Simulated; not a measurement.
Timings for C2H5O: PBE, MP2 and more

C2H5O (SMILES [CH2]CO) has 8 atoms, and is taken here as neutral and with spin multiplicity 2. A run at the MP2/def2-QZVPP level (318 basis functions) took 4.8 s, on 4 threads of an Intel Xeon 6975P-C (Granite Rapids).

Neighbour distances: C–O 1.41 Å, C–C 1.48 Å, O–H 0.96 Å, C–H 1.08 to 1.10 Å. Single points, computed with an electronic-structure code. Settings: unrestricted. Each one ran with 4 threads of an Intel Xeon 6975P-C (Granite Rapids).

Method     Basis                       Energy (hartree)  Correlation energy (hartree)  Wall time  Notes
LDA        def2-TZVPP                  −153.13088        –                             0.55 s
PBE-D4     def2-TZVPP                  −154.24418        –                             0.68 s
r²SCAN-D4  def2-TZVPP                  −154.34924        –                             1.1 s
B3LYP-D4   def2-TZVPP                  −154.44571        –                             0.91 s
PBE0-D4    def2-SVP (67 functions)     −154.07586        –                             0.38 s
ωB97M-V    def2-TZVPP                  −154.35974        –                             2.4 s
B2PLYP     def2-TZVPP                  −154.30682        –                             1.3 s      3 frozen orbitals
MP2        def2-QZVPP (318 functions)  −154.12497        −0.60149                      4.8 s      3 frozen orbitals
CCSD(T)    def2-TZVPP                  −154.12760        −0.61155                      19 s       3 frozen orbitals

No ratio to PBE-D4/def2-TZVPP is drawn for the higher levels, because of different settings or searches for a lower state.

Neighbour distances at the start: C–O 1.42 Å, C–C 1.49 Å, O–H 0.98 Å, C–H 1.10 to 1.12 Å. Geometry optimisations, computed with an electronic-structure code. Settings: def2-TZVP (123 functions); unrestricted.

Method   Energy (hartree)  Correlation energy (hartree)  Dipole (D)  Wall time  Hardware
PBE0-D4  −154.25506        –                             1.52        40 s       1 thread, Intel Xeon Platinum 8259CL (Cascade Lake)
MP2      −154.05956        −0.54670                      –           52 s       1 thread, Arm Neoverse V2

No ratio is drawn from the two times, since the runs differ in hardware and settings.

The MP2/def2-QZVPP run was launched with:
    dft run input.yaml --threads 4 --pin off --max-ram 10240MiB --backend cpu --events-out ev --progress --plain --runs-dir out

Times are wall-clock times, each measured once on a shared host, where other jobs can slow it. The times of the program are those of a development build of December 2026. Unless noted, its times include a search for a lower state from other starts. Results belong to these settings; their convergence is not shown here.
